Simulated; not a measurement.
# How long does r²SCAN take for KB3O5?

The system is a periodic cell of composition KB3O5. A run at the r²SCAN level (36 atoms, 4×4×3 k mesh) finished in 3.3 min, on 1 thread of an Arm Neoverse V2. Every run below took under five minutes.

Cell: 36 atoms, space group C2/c, edges of 6.566, 6.566 and 9.191 Å, angles of 100.4°, 100.4° and 84.7°, 10.63 Å³ per atom. Single points with forces, stress, populations and field gradients, run with an electronic-structure code. Settings: a 4×4×3 k mesh; no spin polarisation. Each run used 1 thread of an Arm Neoverse V2.

| Method | Basis | Gap (eV) | Pressure (GPa) | Largest force (eV/Å) | Wall time | Notes |
| --- | --- | --- | --- | --- | --- | --- |
| PBE | PAW, 420 eV | 5.75 | −0.3 | 0.132 | 1.7 min |  |
| r²SCAN | PAW, 500 eV | 6.40 | −4.6 | 0.398 | 3.3 min | also fields on a grid |

No ratio is drawn from the two times, since the runs differ in settings.

The r²SCAN run was launched with `dft run input.yaml --threads 1 --pin off --max-ram 2560MiB --backend cpu --events-out ev --progress --plain --runs-dir out`.

Each time is the wall time of a single run on a shared host, where other jobs can slow it. The times of the program are those of a development build of December 2026. Gaps are read on the k mesh, which can miss the band edges. Results belong to these settings; their convergence is not shown here.
